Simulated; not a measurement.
# Timings for CH4BSi: PBE, CCSD(T) and more

CH4BSi (SMILES [BH][SiH]=C) has 7 atoms, and is taken here as neutral and with spin multiplicity 2. A run at the CCSD(T)/def2-TZVPP level (160 basis functions) finished in 36 s, on 2 threads of an Intel Xeon 6975P-C (Granite Rapids).

Neighbour distances include: Si–C 1.74 Å, B–Si 1.89 Å, Si–H 1.48 Å, C–H 1.08 Å. Single points, run with an electronic-structure code. Settings: def2-TZVPP (160 functions); unrestricted. Each run used 2 threads of an Intel Xeon 6975P-C (Granite Rapids).

| Method | Energy (hartree) | Correlation energy (hartree) | Wall time | Notes |
| --- | --- | --- | --- | --- |
| PBE-D4 | −354.48552 | – | 3.8 s |  |
| r²SCAN-D4 | −354.66432 | – | 5.5 s |  |
| B3LYP-D4 | −354.76985 | – | 5.5 s |  |
| PBE0-D4 | −354.52257 | – | 5.5 s |  |
| ωB97M-V | −354.66338 | – | 15 s |  |
| CCSD(T) | −354.11828 | −0.40891 | 36 s | 7 frozen orbitals |

No ratio to PBE-D4 is drawn for the higher levels, because of different settings or searches for a lower state. ⟨S²⟩ of the unrestricted determinant reaches 1.08, against 0.75 for a pure spin state. The T1 diagnostic reaches 0.049, so coupled cluster is less dependable here than usual.

The CCSD(T) run was launched with `dft run in.yaml --threads 2 --pin off --events-out ev --progress --plain --max-ram 4352MiB`.

Each time is the wall time of a single run on a shared host, where other jobs can slow it. The times of the program are those of a development build of December 2026. Unless noted, its times include a search for a lower state from other starts. Results belong to these settings; their convergence is not shown here.
